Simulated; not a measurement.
# Timings for HOF: PBE, CCSD(T) and more

HOF has 3 atoms, and is taken here with a charge of +1 and with spin multiplicity 2. A run at the CCSD(T)/def2-QZVPP level (144 basis functions) took 7.5 s, on one NVIDIA H100 GPU and 2 threads of an AMD EPYC 7R13 (Zen 3). Every run below took under ten seconds.

Neighbour distances: O–F 1.41 Å, O–H 0.97 Å. Single points, run with an electronic-structure code. Settings: unrestricted.

| Method | Basis | Energy (hartree) | Correlation energy (hartree) | Wall time | Hardware | Notes |
| --- | --- | --- | --- | --- | --- | --- |
| PBE-D4 | def2-TZVPP (76 functions) | −174.99467 | – | 0.96 s | 2 threads, AMD EPYC 7R13 (Zen 3) |  |
| r²SCAN-D4 | def2-TZVPP (76 functions) | −175.07568 | – | 0.96 s | 2 threads, AMD EPYC 7R13 (Zen 3) |  |
| B3LYP-D4 | def2-TZVPP (76 functions) | −175.14587 | – | 0.60 s | 2 threads, AMD EPYC 7R13 (Zen 3) |  |
| PBE0-D4 | def2-TZVPP (76 functions) | −174.97233 | – | 0.61 s | 2 threads, AMD EPYC 7R13 (Zen 3) |  |
| ωB97M-V | def2-TZVPP (76 functions) | −175.09726 | – | 1.6 s | 2 threads, AMD EPYC 7R13 (Zen 3) |  |
| B2PLYP | def2-TZVPP (76 functions) | −175.04290 | – | 1.1 s | 2 threads, AMD EPYC 7R13 (Zen 3) | 2 frozen orbitals |
| CCSD(T) | def2-TZVPP (76 functions) | −174.87414 | −0.49034 | 3.6 s | 2 threads, AMD EPYC 7R13 (Zen 3) | 2 frozen orbitals |
| CCSD(T) | def2-QZVPP (144 functions) | −174.91971 | −0.52789 | 7.5 s | 1 × NVIDIA H100 + 2 threads, AMD EPYC 7R13 (Zen 3) | 2 frozen orbitals |

No ratio to PBE-D4/def2-TZVPP is drawn for the higher levels, because of different hardware or settings or searches for a lower state. ⟨S²⟩ of the unrestricted determinant reaches 0.95, against 0.75 for a pure spin state. The T1 diagnostic reaches 0.068, so coupled cluster is less dependable here than usual.

The CCSD(T)/def2-QZVPP run was launched with `dft run in.yaml --threads 2 --pin off --events-out ev --progress --plain --max-ram 32768MiB --backend cuda --devices 0, --max-vram 18GiB`.

Each time is the wall time of a single run on a shared host, where other jobs can slow it. Other jobs may have used the GPU too. The times of the program are those of a development build of December 2026. Unless noted, its times include a search for a lower state from other starts. The results hold for the settings shown, and need not be converged.
